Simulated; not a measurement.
# C3H2Ca at 2 levels of theory: results, times and hardware

C3H2Ca (SMILES [CH][C]1=[CH][Ca]1) has 6 atoms, and is taken here as neutral and with spin multiplicity 1. A run at the r²SCAN-D4/def2-SVP level (76 basis functions) needed 2.9 s, on 1 thread of an Arm Neoverse V1.

Neighbour distances: Ca–C 2.25 to 2.81 Å, C–C 1.22 to 1.39 Å, C–H 1.05 to 1.12 Å. Single points, run with an electronic-structure code. Each run used 1 thread of an Arm Neoverse V1.
- r²SCAN-D4 (def2-SVP, 76 functions; no search from other starts): 2.9 s; energy −792.65797 hartree
- HF (STO-3G, 30 functions): 0.22 s; energy −783.08170 hartree

No ratio is drawn from the two times, since the runs differ in settings.

The r²SCAN-D4/def2-SVP run was launched with `dft run input.yaml --threads 1 --pin off --max-ram 2610MiB --events-out events.jsonl --progress --plain --runs-dir runs`.

Each time is the wall time of a single run on a shared host, where other jobs can slow it. The times of the program are those of a development build of December 2026. Unless noted, its times include a search for a lower state from other starts. The results hold for the settings shown, and need not be converged.
